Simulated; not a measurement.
# The cost of calculations on Be3NiS4

The system is a crystal of composition Be3NiS4. A run at the r²SCAN level (8 atoms, 6×6×6 k mesh) took 3.7 min, on 1 thread of an Intel Xeon 6975P-C (Granite Rapids).

Cell: 8 atoms, space group P-43m, edges of 4.974 Å, angles of 90°, 15.39 Å³ per atom. Single points with forces, stress and populations, run with an electronic-structure code. Settings: a 6×6×6 k mesh; spin-polarised. Each run used 1 thread of an Intel Xeon 6975P-C (Granite Rapids).

| Method | Basis | Gap (eV) | Pressure (GPa) | Largest force (eV/Å) | Net moment (μB) | Wall time | Notes |
| --- | --- | --- | --- | --- | --- | --- | --- |
| PBE | PAW, 420 eV | none | 0.0 | 0.001 | 1.95 | 1.8 min | also bands on a path, DOS, Bader charges and fields on a grid |
| r²SCAN | PAW, 500 eV | none | 0.1 | 0.302 | 2.00 | 3.7 min |  |

No ratio is drawn from the two times, since the runs differ in settings.

The r²SCAN run was launched with `dft run input.yaml --threads 1 --pin off --max-ram 2560MiB --backend cpu --events-out ev --progress --plain --runs-dir out`.

Times are wall-clock times, each measured once on a shared host, where other jobs can slow it. The program was a development build of December 2026, and later builds may differ in speed. With spin, its times can include a search for a lower state. Some runs may not have reached the lowest state. Results belong to these settings; their convergence is not shown here.
